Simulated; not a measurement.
# The cost of calculations on AlBSiH4

AlBSiH4 has 7 atoms, and is taken here as neutral and with spin multiplicity 1. A geometry optimisation at the PBE0-D4/def2-TZVP level (129 basis functions) finished in 14 s, on 2 threads of an Arm Neoverse V2. Every run below took under a minute.

Neighbour distances at the start include: Al–Si 2.46 Å, B–Si 1.87 Å, Al–B 2.01 Å, Si–H 1.51 to 1.58 Å. Geometry optimisation, run with an electronic-structure code. Settings: def2-TZVP (129 functions). PBE0-D4 took 14 s on 2 threads of an Arm Neoverse V2. Result: energy −558.84756 hartree, dipole 1.45 D.

Neighbour distances at the start include: Al–Si 2.17 Å, B–Si 1.94 Å, Al–B 2.14 Å, Si–H 1.48 to 1.50 Å. Geometry optimisation, computed with an electronic-structure code. Settings: 6-31G (43 functions); no search from other starts. r²SCAN-D4 took 19 s on 1 thread of an AMD EPYC 9R45 (Zen 5). Result: energy −558.93957 hartree, dipole 1.68 D.

The PBE0-D4/def2-TZVP run was launched with `dft run in.yaml --threads 2 --pin off --events-out ev --progress --plain --max-ram 4352MiB`.

Each time is the wall time of a single run on a shared host, where other jobs can slow it. The times of the program are those of a development build of December 2026. Unless noted, its times include a search for a lower state from other starts. Results belong to these settings; their convergence is not shown here.
